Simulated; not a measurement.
# Timings for C3H3IN2: LDA, CCSD(T) and more

C3H3IN2 (SMILES N#CCC(=N)I) has 9 atoms, and is taken here as neutral and with spin multiplicity 1. A run at the CCSD(T)/def2-TZVPP level (247 basis functions) took 93 s, on 4 threads of an AMD EPYC 9R45 (Zen 5). Every run below took under five minutes.

Neighbour distances include: C–I 2.14 Å, C–N 1.15 to 1.24 Å, C–C 1.45 to 1.51 Å, N–H 1.02 Å. Single points, run with an electronic-structure code. Settings: core potential. Each run used 4 threads of an AMD EPYC 9R45 (Zen 5).

| Method | Basis | Energy (hartree) | Correlation energy (hartree) | HOMO–LUMO gap (eV) | Dipole (D) | Wall time | Notes |
| --- | --- | --- | --- | --- | --- | --- | --- |
| LDA | def2-TZVPP (247 functions) | −521.02704 | – | 4.28 | – | 0.60 s |  |
| revPBE-D4 | def2-TZVPP (247 functions) | −523.40012 | – | 4.38 | – | 0.90 s |  |
| B97M-V | def2-TZVPP (247 functions) | −523.36092 | – | 4.96 | – | 3.0 s |  |
| r²SCAN-D4 | def2-TZVPP (247 functions) | −523.37949 | – | 4.82 | 3.44 | 1.8 s | also forces |
| HSE06-D4 | def2-TZVPP (247 functions) | −523.12817 | – | 5.72 | – | 1.5 s |  |
| PBE0-D4 | def2-TZVPP (247 functions) | −523.14179 | – | 6.49 | – | 1.3 s |  |
| r²SCAN0-D4 | def2-TZVPP (247 functions) | −523.31789 | – | 6.77 | – | 1.9 s |  |
| PBE-QIDH | def2-TZVPP (247 functions) | −522.94421 | – | – | – | 2.8 s | 9 frozen orbitals |
| MP2 | def2-QZVPP (457 functions) | −522.56081 | −1.58564 | – | – | 9.5 s | 9 frozen orbitals |
| RPA@PBE | def2-TZVPP (247 functions) | −522.85302 | −1.95136 | – | – | 2.6 s | 9 frozen orbitals |
| CCSD(T) | def2-TZVPP (247 functions) | −522.36048 | −1.39579 | – | – | 93 s | 9 frozen orbitals |

With matching settings and hardware, PBE-QIDH/def2-TZVPP took about as long as B97M-V/def2-TZVPP, RPA@PBE/def2-TZVPP about 0.90 times as long and CCSD(T)/def2-TZVPP about 32 times as long. A ratio under one can come from fewer iterations or a quieter host. No ratio to B97M-V/def2-TZVPP is drawn for MP2/def2-QZVPP, since the runs differ in settings.

The CCSD(T)/def2-TZVPP run was launched with `dft run in.yaml --threads 4 --pin off --events-out ev --progress --plain --max-ram 10444MiB`.

Times are wall-clock times, each measured once on a host shared with other jobs, which makes it rough. The times of the program are those of a development build of December 2026. Unless noted, its times include a search for a lower state from other starts. Results belong to these settings; their convergence is not shown here.
